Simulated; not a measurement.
# What PBE and r²SCAN cost for Zn2BF

The system is a periodic cell of composition Zn2BF. A run at the r²SCAN level (8 atoms, 12×12×4 k mesh) needed 3.5 min, on 1 thread of an Intel Xeon 6975P-C (Granite Rapids).

Cell: 8 atoms, edges of 3.021, 3.021 and 12.986 Å, angles of 96.5°, 96.5° and 60°, 12.72 Å³ per atom. Single points with forces, stress, bands on a path, DOS, Bader charges, populations and fields on a grid, run with an electronic-structure code. Settings: a 12×12×4 k mesh; no spin polarisation. Each one ran with 1 thread of an Intel Xeon 6975P-C (Granite Rapids).
- PBE (plane waves to 420 eV with PAW): 2.5 min; no gap, pressure 0.0 GPa, largest force 0.004 eV/Å
- r²SCAN (plane waves to 500 eV with PAW): 3.5 min; no gap, pressure −3.9 GPa, largest force 0.218 eV/Å

No ratio is drawn from the two times, since the runs differ in settings.

The r²SCAN run was launched with `dft run input.yaml --threads 1 --pin off --max-ram 2560MiB --backend cpu --events-out ev --progress --plain --runs-dir out`.

Times are wall-clock times, each measured once on a host shared with other jobs, which makes it rough. The program was a development build of December 2026, and later builds may differ in speed. The results hold for the settings shown, and need not be converged.
